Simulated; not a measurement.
# B2H3O2F at 11 levels of theory: results, times and hardware

B2H3O2F (SMILES OBOBF) has 8 atoms, and is taken here as neutral and with spin multiplicity 1. A run at the CCSD(T)/def2-TZVPP level (197 basis functions) finished in 75 s, on 2 threads of an Arm Neoverse V2. Every run below took under five minutes.

Neighbour distances: B–F 1.33 Å, B–O 1.34 to 1.36 Å, O–H 0.96 Å, B–H 1.19 to 1.20 Å. Single points, computed with an electronic-structure code. Each one ran with 2 threads of an Arm Neoverse V2.

| Method | Basis | Energy (hartree) | Correlation energy (hartree) | HOMO–LUMO gap (eV) | Dipole (D) | Wall time | Notes |
| --- | --- | --- | --- | --- | --- | --- | --- |
| LDA | def2-TZVPP (197 functions) | −299.84667 | – | 6.60 | – | 0.95 s |  |
| revPBE-D4 | def2-TZVPP (197 functions) | −302.03268 | – | 6.87 | – | 1.6 s |  |
| B97M-V | def2-TZVPP (197 functions) | −302.06663 | – | 7.63 | – | 8.5 s |  |
| r²SCAN-D4 | def2-TZVPP (197 functions) | −301.97933 | – | 7.59 | 2.01 | 3.5 s | also forces |
| HSE06-D4 | def2-TZVPP (197 functions) | −301.78614 | – | 8.63 | – | 2.4 s |  |
| LC-ωPBE | def2-TZVPP (197 functions) | −301.93938 | – | 14.63 | – | 1.9 s |  |
| PBE0-D4 | def2-TZVPP (197 functions) | −301.80046 | – | 9.43 | – | 2.1 s |  |
| B2PLYP | def2-TZVPP (197 functions) | −301.93396 | – | – | – | 3.9 s | 5 frozen orbitals |
| MP2 | def2-QZVPP (375 functions) | −301.63068 | −0.98586 | – | – | 14 s | 5 frozen orbitals |
| RPA@PBE | def2-TZVPP (197 functions) | −301.99041 | −1.41737 | – | – | 4.0 s | 5 frozen orbitals |
| CCSD(T) | def2-TZVPP (197 functions) | −301.58900 | −0.95873 | – | – | 75 s | 5 frozen orbitals |

On like hardware and at like settings, B2PLYP/def2-TZVPP took about 2.4 times as long as revPBE-D4/def2-TZVPP, RPA@PBE/def2-TZVPP about 2.5 times and CCSD(T)/def2-TZVPP about 47 times. No ratio to revPBE-D4/def2-TZVPP is drawn for r²SCAN-D4/def2-TZVPP or MP2/def2-QZVPP, since the runs differ in settings.

The CCSD(T)/def2-TZVPP run was launched with `dft run in.yaml --threads 2 --pin off --events-out ev --progress --plain --max-ram 4352MiB`.

Each time is the wall time of a single run on a host shared with other jobs, which makes it rough. The times of the program are those of a development build of December 2026. Unless noted, its times include a search for a lower state from other starts. Results belong to these settings; their convergence is not shown here.
